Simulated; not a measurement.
# MgB17N17 at 4 levels of theory: results, times and hardware

The system is a supercell of composition MgB17N17 with a charge of +2 per cell. A run at the HSE06 level (35 atoms, 1×1×1 shifted k mesh) took 10 s, on 8 threads of an Intel Xeon Platinum 8559C (Emerald Rapids). Every run below took under a minute.

Cell: 35 atoms, edges of 7.465, 7.465 and 6.495 Å, angles of 90°, 90° and 120°, 8.96 Å³ per atom. Single points with forces, run with an electronic-structure code. Settings: no spin polarisation. Hardware for each run: 8 threads of an Intel Xeon Platinum 8559C (Emerald Rapids).
- LDA (plane waves to 420 eV with PAW (an earlier set); 1×1×1 shifted mesh): 1.2 s; gap 0.39 eV, largest force 0.325 eV/Å
- PBE (plane waves to 420 eV with PAW (an earlier set); 2×2×2 shifted mesh): 1.8 s; gap 0.19 eV, largest force 0.401 eV/Å
- r²SCAN (plane waves to 500 eV with PAW (an earlier set); 1×1×1 shifted mesh): 2.6 s; gap 0.43 eV, largest force 0.291 eV/Å
- HSE06 (plane waves to 420 eV with PAW (an earlier set); 1×1×1 shifted mesh): 10 s; gap 0.95 eV, largest force 0.407 eV/Å

At the same numerical settings on the same kind of machine, HSE06 took about 8.1 times as long as LDA. No ratio to LDA is drawn for r²SCAN, since the runs differ in settings. From LDA to HSE06 the gap goes from 0.39 to 0.95 eV. At one k point in this cell, the results of HSE06 may be off.

The HSE06 run was launched with `dft run input.yaml --threads 8 --pin off --max-ram 19783MiB --backend cpu --events-out ev --progress --plain --runs-dir out`.

Each time is the wall time of a single run on a host shared with other jobs, which makes it rough. The program was a development build of December 2026, and later builds may differ in speed. Gaps lie between the cell's highest filled and lowest empty level on the k mesh. The 1×1×1 mesh is coarse, and a denser one would cost more. The results hold for the settings shown, and need not be converged.
